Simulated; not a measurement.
# Timings for CHBSi2: HF and r²SCAN

CHBSi2 (SMILES [Si][C][B][SiH]) has 5 atoms, and is taken here as neutral and with spin multiplicity 3, which need not be its ground state. A run at the r²SCAN-D4/def2-SVP level (69 basis functions) took 6.6 s, on 1 thread of an Intel Xeon at 2.5 GHz (Skylake/Cascade Lake).

Neighbour distances: Si–C 1.75 Å, B–Si 1.82 Å, B–C 1.38 Å, Si–H 1.45 Å. Single points, run with an electronic-structure code. Settings: unrestricted. Each one ran with 1 thread of an Intel Xeon at 2.5 GHz (Skylake/Cascade Lake).

| Method | Basis | Energy (hartree) | Wall time | Notes |
| --- | --- | --- | --- | --- |
| r²SCAN-D4 | def2-SVP (69 functions) | −642.02361 | 6.6 s | no search from other starts |
| HF | STO-3G (29 functions) | −633.28427 | 12 s |  |

No cost ratio is given, since the runs differ in settings. ⟨S²⟩ of the unrestricted determinant reaches 2.48, against 2.00 for a pure spin state. A busy host probably lengthened the run of HF/STO-3G.

The r²SCAN-D4/def2-SVP run was launched with `dft run input.yaml --threads 1 --pin off --max-ram 2610MiB --events-out events.jsonl --progress --plain --runs-dir runs`.

Times are wall-clock times, each measured once on a host shared with other jobs, which makes it rough. The program was a development build of December 2026, and later builds may differ in speed. Unless noted, its times include a search for a lower state from other starts. Results belong to these settings; their convergence is not shown here.
